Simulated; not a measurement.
# C28H16O7: results and run times by method

C28H16O7 has 51 atoms, and is taken here with a charge of −1 and with spin multiplicity 2. A run at the PBE0-D4/def2-SVP level (570 basis functions) needed 8.5 s, on one NVIDIA H100 GPU and 2 threads of an AMD EPYC 7R13 (Zen 3).

Neighbour distances: C–O 1.36 to 1.37 Å, C–C 1.38 to 1.44 Å, C–H 1.09 to 1.10 Å. Single points, run with an electronic-structure code. Settings: unrestricted; no search from other starts; density fitting. Each one ran with one NVIDIA H100 GPU and 2 threads of an AMD EPYC 7R13 (Zen 3).
- PBE-D4 (def2-SVP, 570 functions; started from an earlier run): 6.0 s; energy −1600.20267 hartree
- B97 (cc-pVDZ, 570 functions): 11 s; energy −1602.69475 hartree
- PBE0-D4 (def2-SVP, 570 functions): 8.5 s; energy −1600.22731 hartree

No ratio to PBE-D4/def2-SVP is drawn for B97/cc-pVDZ or PBE0-D4/def2-SVP, since the runs differ in settings. The highest filled level lies above zero in at least one run, where the extra charge is then held only by the finite basis.

The PBE0-D4/def2-SVP run was launched with `dft run in.yaml --threads 2 --pin off --events-out ev --progress --plain --max-ram 22528MiB --backend cuda --devices 0, --max-vram 18GiB`.

Times are wall-clock times, each measured once on a host shared with other jobs, which makes it rough. Other jobs may have used the GPU too. The times of the program are those of a development build of December 2026. The results hold for the settings shown, and need not be converged.
